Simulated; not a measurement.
What PBE and PBE0 cost for C2H9BS

C2H9BS has 13 atoms, and is taken here with a charge of −1 and with spin multiplicity 2. A run at the PBE0-D4/def2-TZVPD level (238 basis functions) needed 18 s, on 4 threads of an Arm Neoverse V2, building on an earlier run. Every run below took under a minute.

Neighbour distances: C–S 1.81 Å, B–S 1.95 Å, C–H 1.10 Å, B–H 1.22 Å. Single points, run with an electronic-structure code. Settings: def2-TZVPD (238 functions); unrestricted; no search from other starts; started from an earlier run. Hardware for each run: 4 threads of an Arm Neoverse V2.

Method     Energy (hartree)  Wall time
PBE-D4     −504.35715        11 s
r²SCAN-D4  −504.58367        23 s
PBE0-D4    −504.41143        18 s

No ratio to PBE-D4 is drawn for r²SCAN-D4 or PBE0-D4, because of a start from an earlier run. The highest filled level lies above zero in at least one run, where the extra charge is then held only by the finite basis.

The PBE0-D4 run was launched with:
    dft run in.yaml --threads 4 --pin off --events-out ev --progress --plain --max-ram 3916MiB

Each time is the wall time of a single run on a host shared with other jobs, which makes it rough. The times of the program are those of a development build of December 2026. The results hold for the settings shown, and need not be converged.
